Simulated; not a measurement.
# How long does PBE0 take for C8H19In?

C8H19In has 28 atoms, and is taken here with a charge of −1 and with spin multiplicity 2. A run at the PBE0-D4/def2-TZVP level (412 basis functions) took 46 s, on 4 threads of an Arm Neoverse V2. Every run below took under a minute.

Neighbour distances: In–C 2.20 to 2.21 Å, C–C 1.53 Å, C–H 1.10 to 1.11 Å. Single points, computed with an electronic-structure code. Settings: def2-TZVP (412 functions); unrestricted; no search from other starts; core potential. Hardware for each run: 4 threads of an Arm Neoverse V2.
- PBE-D4 (started from an earlier run): 15 s; energy −506.07221 hartree
- PBE0-D4: 46 s; energy −506.12816 hartree

No cost ratio is given, since the runs differ in settings. The highest filled level lies above zero in at least one run, where the extra charge is then held only by the finite basis.

The PBE0-D4 run was launched with `dft run in.yaml --threads 4 --pin off --events-out ev --progress --plain --max-ram 6963MiB`.

Each time is the wall time of a single run on a host shared with other jobs, which makes it rough. The times of the program are those of a development build of December 2026. The results hold for the settings shown, and need not be converged.
